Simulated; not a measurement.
# The cost of calculations on Ni32O31Cl

The system is a supercell of composition Ni32O31Cl with a charge of +1 per cell. A run at the HSE06 level (64 atoms, 1×1×1 shifted k mesh) took 3.4 min, on one NVIDIA H100 GPU and 4 threads of an AMD EPYC 7R13 (Zen 3).

Cell: 64 atoms, edges of 8.239 Å, angles of 90°, 8.74 Å³ per atom. Single points with forces, populations and analysis of states, run with an electronic-structure code. Settings: a 1×1×1 shifted k mesh; spin-polarised; symmetry off. Hardware for each run: one NVIDIA H100 GPU and 4 threads of an AMD EPYC 7R13 (Zen 3).
- r²SCAN (plane waves to 500 eV with PAW; also fields on a grid): 56 s; gap 2.42 eV, largest force 0.288 eV/Å
- HSE06 (plane waves to 420 eV with PAW): 3.4 min; gap 4.68 eV, largest force 0.554 eV/Å

No ratio is drawn from the two times, since the runs differ in settings. A busy host probably lengthened the runs of r²SCAN and HSE06.

The HSE06 run was launched with `dft run in.yaml --threads 4 --pin off --max-ram 42750MiB --runs-dir r --events-out ev --progress --plain --backend cuda --devices 0, --max-vram 37GiB`.

Each time is the wall time of a single run on a shared host, where other jobs can slow it. Other jobs may have used the GPU too. The times of the program are those of a development build of December 2026. With spin, its times can include a search for a lower state. Gaps lie between the cell's highest filled and lowest empty level on the k mesh. The 1×1×1 mesh is coarse, and a denser one would cost more. Results belong to these settings; their convergence is not shown here.
